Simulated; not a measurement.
# Timings for TiSn2O6: PBE and r²SCAN

The system is a crystal of composition TiSn2O6. A run at the r²SCAN level (9 atoms, 6×6×4 k mesh) needed 1.9 min, on 4 threads of an Arm Neoverse V2.

Cell: 9 atoms, space group C2, edges of 5.675, 5.675 and 6.316 Å, angles of 91.1°, 91.1° and 58°, 19.15 Å³ per atom. Single points, run with an electronic-structure code. Settings: a 6×6×4 k mesh; no spin polarisation. Hardware for each run: 4 threads of an Arm Neoverse V2.
- PBE (plane waves to 420 eV with PAW; started from an earlier run; also analysis of states): 12 s; gap 2.80 eV
- r²SCAN (plane waves to 500 eV with PAW; also forces, stress, bands on a path, DOS, Bader charges, populations and fields on a grid): 1.9 min; gap 3.31 eV, pressure −3.6 GPa, largest force 0.399 eV/Å

No cost ratio is given, since the runs differ in settings.

The r²SCAN run was launched with `dft run input.yaml --threads 4 --pin off --max-ram 8192MiB --backend cpu --events-out ev --progress --plain --runs-dir out`.

Times are wall-clock times, each measured once on a host shared with other jobs, which makes it rough. The program was a development build of December 2026, and later builds may differ in speed. Gaps are read on the k mesh, which can miss the band edges. Results belong to these settings; their convergence is not shown here.
